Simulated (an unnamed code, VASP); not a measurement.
The cost of calculations on GaSi14C16

The system is a supercell of composition GaSi14C16 with a charge of −2 per cell.

Cell: 31 atoms, edges of 7.586 Å, angles of 109.5°, 10.84 Å³ per atom. Single points with forces, computed with the unnamed code. Settings: spin-polarised; total moment held.

Method  Basis                         k mesh         Gap (eV)  Largest force (eV/Å)  Net moment (μB)  Wall time  Hardware
LDA     PAW (an earlier set), 420 eV  1×1×1 shifted  0.29      0.228                 1.00             8.1 s      8 threads, Intel Xeon at 2.5 GHz (Skylake/Cascade Lake)
PBE     PAW (an earlier set), 420 eV  2×2×2 shifted  0.24      0.250                 1.00             12 s       8 threads, Intel Xeon at 2.5 GHz (Skylake/Cascade Lake)
r²SCAN  PAW (an earlier set), 500 eV  1×1×1 shifted  0.88      0.162                 1.00             14 s       8 threads, Intel Xeon at 2.5 GHz (Skylake/Cascade Lake)
r²SCAN  PAW (an earlier set), 500 eV  1×1×1 shifted  0.88      0.162                 1.00             3.1 s      1 × NVIDIA H100 + 2 threads, AMD EPYC 7R13 (Zen 3)

No ratio to PBE is drawn for r²SCAN (CPU) or r²SCAN (GPU), since the runs differ in hardware or settings.

Cell: 31 atoms, edges of 7.586 Å, angles of 109.5°, 10.84 Å³ per atom. Its atoms' positions may differ from those above. Single point with forces, stress and populations, run with VASP 6.6.1. Settings: plane waves to 580 eV with PAW (C, Ga_d, Si); a 1×1×1 k mesh; spin-polarised; total moment held; r²SCANh (PRECFOCK = Fast). Result: largest force 0.226 eV/Å, net moment 1.00 μB.

Each step of the r²SCANh run was launched with:
    mpirun -np 1 vasp_gam > vasp.out

Times are wall-clock times, each measured once on a host shared with other jobs, which makes it rough. Other jobs may have used the GPU too. The times of the unnamed code are those of a development build of December 2026. With spin, its times can include a search for a lower state. Gaps lie between the cell's highest filled and lowest empty level on the k mesh. The 1×1×1 mesh is coarse, and a denser one would cost more. The results hold for the settings shown, and need not be converged.
